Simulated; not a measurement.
# Timings for BSiHF: PBE, CCSD(T) and more

BSiHF has 4 atoms, and is taken here with a charge of +1 and with spin multiplicity 5, which need not be its ground state. A run at the CCSD(T)/def2-QZVPP level (214 basis functions) finished in 41 s, on 4 threads of an Arm Neoverse V2. Every run below took under five minutes.

Neighbour distances: Si–F 1.59 Å, B–Si 1.84 Å, Si–H 1.48 Å. Single points, run with an electronic-structure code.

| Method | Basis | Energy (hartree) | Correlation energy (hartree) | Wall time | Hardware | Notes |
| --- | --- | --- | --- | --- | --- | --- |
| LDA | cc-pVDZ (51 functions) | −412.07876 | – | 0.99 s | 1 thread, Arm Neoverse V2 | unrestricted |
| PBE | cc-pVDZ (51 functions) | −413.89274 | – | 2.4 s | 1 thread, Arm Neoverse V2 | unrestricted |
| r²SCAN | cc-pVDZ (51 functions) | −414.09784 | – | 2.8 s | 1 thread, Arm Neoverse V2 | unrestricted; also forces |
| HF | cc-pVDZ (51 functions) | −413.08316 | – | 0.60 s | 1 thread, Arm Neoverse V2 | unrestricted |
| B3LYP | cc-pVDZ (51 functions) | −414.17924 | – | 1.4 s | 1 thread, Arm Neoverse V2 | unrestricted |
| HSE06 | cc-pVDZ (51 functions) | −413.90184 | – | 1.7 s | 1 thread, Arm Neoverse V2 | unrestricted |
| PBE0 | cc-pVDZ (51 functions) | −413.91357 | – | 1.6 s | 1 thread, Arm Neoverse V2 | unrestricted; also forces |
| B2PLYP | cc-pVDZ (51 functions) | −413.93120 | – | 3.0 s | 1 thread, Arm Neoverse V2 | 7 frozen orbitals; unrestricted |
| RPA@PBE | cc-pVDZ (51 functions) | −413.55779 | −0.52513 | 3.2 s | 1 thread, Arm Neoverse V2 | 7 frozen orbitals; unrestricted |
| FIC-NEVPT4(SD)(8,6) | STO-3G (20 functions) | −408.16525 | – | 1.0 s | 1 thread, Arm Neoverse V2 | frozen core; restricted open-shell |
| CCSD(T) | cc-pVDZ (51 functions) | −413.40199 | −0.31883 | 9.5 s | 1 thread, Arm Neoverse V2 | 7 frozen orbitals; unrestricted; also forces |
| CCSD(T) | def2-TZVPP (118 functions) | −413.56216 | −0.40174 | 15 s | 1 × NVIDIA H100 + 2 threads, AMD EPYC 7R13 (Zen 3) | 7 frozen orbitals; unrestricted |
| CCSD(T) | def2-QZVPP (214 functions) | −413.60791 | −0.43240 | 41 s | 4 threads, Arm Neoverse V2 | 7 frozen orbitals; unrestricted |
| CCSDT(Q) | cc-pVDZ (51 functions) | −413.40518 | −0.32202 | 63 s | 1 thread, Arm Neoverse V2 | 7 frozen orbitals; unrestricted |

No ratio to PBE/cc-pVDZ is drawn for the higher levels, because of different hardware or settings or searches for a lower state. CCSDT(Q)/cc-pVDZ lies 3.19 millihartree below CCSD(T)/cc-pVDZ. The T1 diagnostic reaches 0.064, so coupled cluster is less dependable here than usual.

The CCSD(T)/def2-QZVPP run was launched with `dft run in.yaml --threads 4 --pin off --events-out ev --progress --plain --max-ram 9574MiB`.

Times are wall-clock times, each measured once on a host shared with other jobs, which makes it rough. Other jobs may have used the GPU too. The program was a development build of December 2026, and later builds may differ in speed. Unless noted, its times include a search for a lower state from other starts. The results hold for the settings shown, and need not be converged.
